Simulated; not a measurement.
# Timings for MgZrPd2: PBE and r²SCAN

The system is a crystal of composition MgZrPd2. A relaxation of cell and atoms at the r²SCAN level (4 atoms, 12×12×12 k mesh) took 2.1 min, on 1 thread of an Arm Neoverse V1. Every run below took under five minutes.

Starting cell: 4 atoms, space group Fm-3m, edges of 4.649 Å, angles of 60°, 17.77 Å³ per atom. Relaxations of cell and atoms, run with an electronic-structure code. Settings: a 12×12×12 k mesh; no spin polarisation.
- PBE (plane waves to 420 eV with PAW): 34 s on 1 thread of an Intel Xeon Platinum 8259CL (Cascade Lake); relaxed volume 17.64 Å³/atom, no gap
- r²SCAN (plane waves to 500 eV with PAW): 2.1 min on 1 thread of an Arm Neoverse V1; relaxed volume 17.31 Å³/atom, no gap

No ratio is drawn from the two times, since the runs differ in hardware and settings.

The r²SCAN run was launched with `dft run input.yaml --threads 1 --pin off --max-ram 2560MiB --backend cpu --events-out ev --progress --plain --runs-dir out`.

Times are wall-clock times, each measured once on a shared host, where other jobs can slow it. The times of the program are those of a development build of December 2026. Results belong to these settings; their convergence is not shown here.
